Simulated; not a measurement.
# Cu13Cl2 at 3 levels of theory: results, times and hardware

Cu13Cl2 has 15 atoms, and is taken here with a charge of −1 and with spin multiplicity 3, which need not be its ground state. A run at the PBE0-D4/def2-TZVP level (659 basis functions) finished in 47 s, on one NVIDIA H100 GPU and 2 threads of an AMD EPYC 7R13 (Zen 3).

Neighbour distances: Cu–Cu 2.36 to 2.67 Å, Cu–Cl 2.32 to 2.51 Å. Single points, computed with an electronic-structure code. Settings: def2-TZVP (659 functions); unrestricted; no search from other starts; density fitting. Hardware for each run: one NVIDIA H100 GPU and 2 threads of an AMD EPYC 7R13 (Zen 3).

| Method | Energy (hartree) | Wall time | Notes |
| --- | --- | --- | --- |
| BLYP-D4 | −22249.34094 | 13 s | started from an earlier run |
| PBE-D4 | −22244.58779 | 23 s | started from an earlier run |
| PBE0-D4 | −22244.48163 | 47 s |  |

No ratio to PBE-D4 is drawn for PBE0-D4, since the runs differ in settings. ⟨S²⟩ of the unrestricted determinant reaches 2.30, against 2.00 for a pure spin state.

The PBE0-D4 run was launched with `dft run in.yaml --threads 2 --pin off --events-out ev --progress --plain --max-ram 32768MiB --backend cuda --devices 0, --max-vram 18GiB`.

Each time is the wall time of a single run on a shared host, where other jobs can slow it. Other jobs may have used the GPU too. The program was a development build of December 2026, and later builds may differ in speed. Results belong to these settings; their convergence is not shown here.
